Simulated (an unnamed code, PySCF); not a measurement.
# The cost of calculations on C3H12OSi2

C3H12OSi2 has 18 atoms, and is taken here as neutral and with spin multiplicity 1. A run at the CCSD(T)/def2-SVP level (152 basis functions) needed 62 s in PySCF, on 4 threads of an AMD EPYC 9R45 (Zen 5).

Neighbour distances: Si–O 1.65 to 1.68 Å, Si–C 1.87 Å, Si–H 1.49 to 1.50 Å, C–H 1.10 Å. Single points, run with PySCF 2.14.0. Settings: density fitting. Each run used 4 threads of an AMD EPYC 9R45 (Zen 5).

| Method | Basis | Energy (hartree) | Correlation energy (hartree) | HOMO–LUMO gap (eV) | Dipole (D) | Wall time | Notes |
| --- | --- | --- | --- | --- | --- | --- | --- |
| PBE-D4 | def2-TZVPP (376 functions) | −775.42198 | – | 6.17 | 1.11 | 13 s |  |
| SVWN5 | def2-TZVPP (376 functions) | −771.95320 | – | 6.02 | 1.11 | 11 s |  |
| r²SCAN-D4 | def2-TZVPP (376 functions) | −775.81577 | – | 6.95 | 1.11 | 24 s |  |
| B3LYP-D4 | def2-TZVPP (376 functions) | −776.05788 | – | 7.94 | 1.06 | 10 s |  |
| PBE0-D4 | def2-TZVPP (376 functions) | −775.50917 | – | 8.38 | 1.09 | 9.3 s |  |
| ωB97M-V | def2-TZVPP (376 functions) | −775.83091 | – | 12.19 | 1.06 | 55 s |  |
| B2PLYP | def2-TZVPP (376 functions) | −775.56849 | – | – | – | 9.9 s | 14 frozen orbitals |
| MP2 | def2-TZVPP (376 functions) | −774.57945 | −1.02084 | – | – | 3.3 s | 14 frozen orbitals |
| CCSD(T) | def2-SVP (152 functions) | −774.03996 | −0.92300 | – | – | 62 s | 14 frozen orbitals |

At the same numerical settings on the same kind of machine, ωB97M-V/def2-TZVPP took about 4.2 times as long as PBE-D4/def2-TZVPP, B2PLYP/def2-TZVPP about 0.77 times and MP2/def2-TZVPP about 0.26 times. A ratio under one can come from fewer iterations or a quieter host. No ratio to PBE-D4/def2-TZVPP is drawn for CCSD(T)/def2-SVP, since the runs differ in settings.

Neighbour distances: Si–O 1.65 to 1.68 Å, Si–C 1.87 Å, Si–H 1.49 to 1.50 Å, C–H 1.10 Å. Single points, run with the unnamed code. Settings: def2-TZVPP. Each run used 8 threads of an Intel Xeon 6975P-C (Granite Rapids).

| Method | Energy (hartree) | Dipole (D) | Notes |
| --- | --- | --- | --- |
| PBE-D4 | −775.42181 | 1.11 | also forces |
| r²SCAN-D4 | −775.81566 | 1.11 | also forces |
| PBE0-D4 | −775.50907 | 1.09 | also forces |
| PBE-QIDH | −775.30763 | – |  |
| MP2 | −774.57985 | – |  |
| CCSD(T) | −774.69143 | – |  |

The CCSD(T)/def2-SVP run was launched with `python input.py`.

Times are wall-clock times, each measured once on a shared host, where other jobs can slow it. The results hold for the settings shown, and need not be converged.
